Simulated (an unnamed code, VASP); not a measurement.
# How long does HSE06 take for Ba2Zn?

The system is a crystal of composition Ba2Zn. A run at the HSE06 level (3 atoms, 3×3×3 k mesh) took 6.9 min in VASP, with 1 MPI rank on an Intel Xeon Platinum 8488C (Sapphire Rapids).

Starting cell: 3 atoms, space group I4/mmm, edges of 8.162 Å, angles of 150.5°, 150.5° and 42.2°, 43.74 Å³ per atom. Relaxations of cell and atoms, computed with the unnamed code. Settings: a 16×16×16 k mesh; no spin polarisation.
- PBE (plane waves to 420 eV with PAW): relaxed volume 43.55 Å³/atom, no gap
- r²SCAN (plane waves to 500 eV with PAW): relaxed volume 43.86 Å³/atom, no gap

Another cell: 3 atoms, space group I4/mmm, edges of 4.090, 4.090 and 7.942 Å, angles of 75.1°, 75.1° and 90°, 41.24 Å³ per atom. Single point with forces, stress and fields on a grid, run with VASP 6.6.1. Settings: plane waves to 400 eV with PAW (Ba_sv, Zn); a 3×3×3 k mesh; no spin polarisation. HSE06 took 6.9 min with 1 MPI rank on an Intel Xeon Platinum 8488C (Sapphire Rapids). Result: no gap, pressure 0.4 GPa, largest force 0.190 eV/Å.

The time of HSE06 includes a first step with PBE, which took 8.4 s.

Each step of the HSE06 run was launched with `mpirun -np 1 vasp_std > vasp.out`.

Times are wall-clock times, each measured once on a host shared with other jobs, which makes it rough. The 3×3×3 mesh is coarse, and a denser one would cost more. Results belong to these settings; their convergence is not shown here.
